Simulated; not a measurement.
# AlPCl3F3 at 3 levels of theory: results, times and hardware

AlPCl3F3 has 8 atoms, and is taken here as neutral and with spin multiplicity 3, which need not be its ground state. A run at the PBE0-D4/def2-TZVP level (278 basis functions) finished in 82 s, on 4 threads of an Intel Xeon at 2.7 GHz. Every run below took under five minutes.

Neighbour distances: Al–Cl 2.11 Å, Al–P 2.51 Å, P–F 1.59 Å. Single points, run with an electronic-structure code. Settings: def2-TZVP (278 functions); unrestricted; no search from other starts. Each run used 4 threads of an Intel Xeon at 2.7 GHz.

| Method | Energy (hartree) | Wall time | Notes |
| --- | --- | --- | --- |
| PBE-D4 | −2263.12644 | 14 s | started from an earlier run |
| r²SCAN-D4 | −2263.99322 | 30 s | started from an earlier run |
| PBE0-D4 | −2263.26434 | 82 s |  |

No ratio to PBE-D4 is drawn for r²SCAN-D4 or PBE0-D4, because of different settings or a start from an earlier run.

The PBE0-D4 run was launched with `dft run in.yaml --threads 4 --pin off --events-out ev --progress --plain --max-ram 4787MiB`.

Each time is the wall time of a single run on a host shared with other jobs, which makes it rough. The times of the program are those of a development build of December 2026. The results hold for the settings shown, and need not be converged.
